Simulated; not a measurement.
# What PBE and CCSD(T) cost for CH7FO3Si2

CH7FO3Si2 (SMILES C[SiH](O)O[SiH](O)F) has 14 atoms, and is taken here as neutral and with spin multiplicity 1. A run at the CCSD(T)/def2-TZVPP level (337 basis functions) needed 7.5 s, on one NVIDIA H100 GPU and 2 threads of an AMD EPYC 7R13 (Zen 3). Every run below took under ten seconds.

Neighbour distances include: Si–F 1.60 Å, Si–O 1.62 to 1.65 Å, Si–C 1.84 Å, Si–H 1.47 to 1.49 Å. Single points, computed with an electronic-structure code. Hardware for each run: one NVIDIA H100 GPU and 2 threads of an AMD EPYC 7R13 (Zen 3).

| Method | Basis | Energy (hartree) | Correlation energy (hartree) | HOMO–LUMO gap (eV) | Dipole (D) | Wall time | Notes |
| --- | --- | --- | --- | --- | --- | --- | --- |
| PBE-D4 | def2-TZVPP (337 functions) | −946.61333 | – | 6.94 | 1.44 | 2.3 s | also forces |
| r²SCAN-D4 | def2-TZVPP (337 functions) | −947.08529 | – | 7.92 | 1.48 | 2.6 s | also forces |
| PBE0-D4 | def2-TZVPP (337 functions) | −946.68152 | – | 9.27 | – | 2.2 s |  |
| ωB97M-V | def2-TZVPP (337 functions) | −947.15768 | – | 12.99 | 1.50 | 4.2 s | also forces |
| ωB97X-V | def2-TZVPP (337 functions) | −947.09314 | – | 13.61 | – | 2.5 s |  |
| B2PLYP | def2-TZVPP (337 functions) | −946.83889 | – | – | – | 2.9 s | 15 frozen orbitals |
| MP2 | def2-QZVPP (635 functions) | −945.87129 | −1.48724 | – | – | 4.4 s | 15 frozen orbitals |
| CCSD(T) | def2-TZVPP (337 functions) | −945.80379 | −1.45726 | – | – | 7.5 s | 15 frozen orbitals |

No ratio to PBE-D4/def2-TZVPP is drawn for the higher levels, because of different settings or a GPU on a shared host.

The CCSD(T)/def2-TZVPP run was launched with `dft run in.yaml --threads 2 --pin off --events-out ev --progress --plain --max-ram 22528MiB --backend cuda --devices 0, --max-vram 18GiB`.

Each time is the wall time of a single run on a host shared with other jobs, which makes it rough. Other jobs may have used the GPU too. The times of the program are those of a development build of December 2026. Unless noted, its times include a search for a lower state from other starts. The results hold for the settings shown, and need not be converged.
